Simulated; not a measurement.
# BSiH3OClF: results and run times by method

BSiH3OClF (SMILES B[Si](O)(F)Cl) has 8 atoms, and is taken here as neutral and with spin multiplicity 1. A run at the CCSD(T)/def2-TZVPP level (219 basis functions) took 2.5 min, on 2 threads of an Arm Neoverse V2. Every run below took under five minutes.

Neighbour distances include: Si–Cl 2.06 Å, Si–F 1.59 Å, Si–O 1.62 Å, B–Si 1.99 Å. Single points, run with an electronic-structure code. Each one ran with 2 threads of an Arm Neoverse V2.

| Method | Basis | Energy (hartree) | Correlation energy (hartree) | HOMO–LUMO gap (eV) | Dipole (D) | Wall time | Notes |
| --- | --- | --- | --- | --- | --- | --- | --- |
| LDA | def2-TZVPP (219 functions) | −947.54779 | – | 3.49 | – | 1.6 s |  |
| revPBE-D4 | def2-TZVPP (219 functions) | −951.46435 | – | 3.77 | – | 2.7 s |  |
| B97M-V | def2-TZVPP (219 functions) | −951.42640 | – | 4.29 | – | 14 s |  |
| r²SCAN-D4 | def2-TZVPP (219 functions) | −951.51739 | – | 4.33 | 1.03 | 7.0 s | also forces |
| HSE06-D4 | def2-TZVPP (219 functions) | −951.16096 | – | 5.22 | – | 4.7 s |  |
| PBE0-D4 | def2-TZVPP (219 functions) | −951.18481 | – | 6.00 | – | 4.5 s |  |
| ωB97X-V | def2-TZVPP (219 functions) | −951.48884 | – | 10.64 | – | 11 s |  |
| PBE-QIDH | def2-TZVPP (219 functions) | −950.99020 | – | – | – | 7.5 s | 13 frozen orbitals |
| MP2 | def2-QZVPP (401 functions) | −950.43062 | −0.96528 | – | – | 21 s | 13 frozen orbitals |
| RPA@PBE | def2-TZVPP (219 functions) | −950.79354 | −1.42229 | – | – | 7.0 s | 13 frozen orbitals |
| CCSD(T) | def2-TZVPP (219 functions) | −950.38923 | −0.95568 | – | – | 2.5 min | 13 frozen orbitals |

At the same numerical settings on the same kind of machine, PBE-QIDH/def2-TZVPP took about 4.6 times as long as LDA/def2-TZVPP, RPA@PBE/def2-TZVPP about 4.2 times and CCSD(T)/def2-TZVPP about 89 times. No ratio to LDA/def2-TZVPP is drawn for r²SCAN-D4/def2-TZVPP or MP2/def2-QZVPP, since the runs differ in settings.

The CCSD(T)/def2-TZVPP run was launched with `dft run in.yaml --threads 2 --pin off --events-out ev --progress --plain --max-ram 4352MiB`.

Times are wall-clock times, each measured once on a host shared with other jobs, which makes it rough. The times of the program are those of a development build of December 2026. Unless noted, its times include a search for a lower state from other starts. Results belong to these settings; their convergence is not shown here.
